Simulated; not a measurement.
# C3H4Al at 2 levels of theory: results, times and hardware

C3H4Al (SMILES [C]1C=[CH][AlH2-]1) has 8 atoms, and is taken here with a charge of −1 and with spin multiplicity 1. A run at the r²SCAN-D4/def2-SVPD level (116 basis functions) needed 2.9 s, on 2 threads of an Intel Xeon at 2.5 GHz (Skylake/Cascade Lake). Every run below took under ten seconds.

Neighbour distances: Al–C 1.96 to 2.00 Å, C–C 1.31 to 1.47 Å, Al–H 1.60 to 1.61 Å, C–H 1.08 to 1.12 Å. Single points, computed with an electronic-structure code. Hardware for each run: 2 threads of an Intel Xeon at 2.5 GHz (Skylake/Cascade Lake).

| Method | Basis | Energy (hartree) | HOMO–LUMO gap (eV) | Wall time | Notes |
| --- | --- | --- | --- | --- | --- |
| r²SCAN-D4 | def2-SVPD (116 functions) | −358.79083 | 3.53 | 2.9 s | no search from other starts |
| HF | STO-3G (28 functions) | −353.21937 | – | 0.30 s |  |

No ratio is drawn from the two times, since the runs differ in settings. The highest filled level lies above zero in at least one run, where the extra charge is then held only by the finite basis.

The r²SCAN-D4/def2-SVPD run was launched with `dft run input.yaml --threads 2 --pin off --max-ram 4350MiB --events-out events.jsonl --progress --plain --runs-dir runs`.

Each time is the wall time of a single run on a host shared with other jobs, which makes it rough. The program was a development build of December 2026, and later builds may differ in speed. Unless noted, its times include a search for a lower state from other starts. Results belong to these settings; their convergence is not shown here.
